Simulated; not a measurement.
C2H5AlZn at 2 levels of theory: results, times and hardware

C2H5AlZn has 9 atoms, and is taken here as neutral and with spin multiplicity 1. A run at the r²SCAN-D4/def2-SVP level (102 basis functions) finished in 3.9 s, on 1 thread of an Arm Neoverse V1. Every run below took under ten seconds.

Neighbour distances include: Zn–Al 2.48 Å, Al–C 1.96 Å, C–C 1.21 Å, Al–H 1.57 Å. No bond of normal length joins C2H3AlZn, H and H, which come within 0.85 Å. Single points, computed with an electronic-structure code. Each one ran with 1 thread of an Arm Neoverse V1.

Method     Basis                     Energy (hartree)  Wall time  Notes
r²SCAN-D4  def2-SVP (102 functions)  −2100.42231       3.9 s      no search from other starts
HF         STO-3G (42 functions)     −2073.80469       2.4 s

No cost ratio is given, since the runs differ in settings.

The r²SCAN-D4/def2-SVP run was launched with:
    dft run input.yaml --threads 1 --pin off --max-ram 2610MiB --events-out events.jsonl --progress --plain --runs-dir runs

Times are wall-clock times, each measured once on a shared host, where other jobs can slow it. The program was a development build of December 2026, and later builds may differ in speed. Unless noted, its times include a search for a lower state from other starts. The results hold for the settings shown, and need not be converged.
